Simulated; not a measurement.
Timings for C6H18AlP: PBE, PBE0 and more

C6H18AlP has 26 atoms, and is taken here with a charge of +1 and with spin multiplicity 2. A run at the PBE0-D4/def2-TZVP level (368 basis functions) needed 1.9 min, on 4 threads of an Intel Xeon Platinum 8259CL (Cascade Lake).

Neighbour distances include: Al–P 2.59 Å, Al–C 1.99 Å, C–C 1.53 Å, P–H 1.42 Å. Single points, run with an electronic-structure code. Settings: def2-TZVP (368 functions); unrestricted; no search from other starts. Hardware for each run: 4 threads of an Intel Xeon Platinum 8259CL (Cascade Lake).

Method    Energy (hartree)  Wall time  Notes
PBE-D4    −822.43859        14 s       started from an earlier run
BHLYP-D4  −822.91295        2.1 min    started from an earlier run
PBE0-D4   −822.52961        1.9 min

No ratio to PBE-D4 is drawn for BHLYP-D4 or PBE0-D4, because of different settings or a start from an earlier run.

The PBE0-D4 run was launched with:
    dft run in.yaml --threads 4 --pin off --events-out ev --progress --plain --max-ram 6963MiB

Times are wall-clock times, each measured once on a host shared with other jobs, which makes it rough. The times of the program are those of a development build of December 2026. The results hold for the settings shown, and need not be converged.
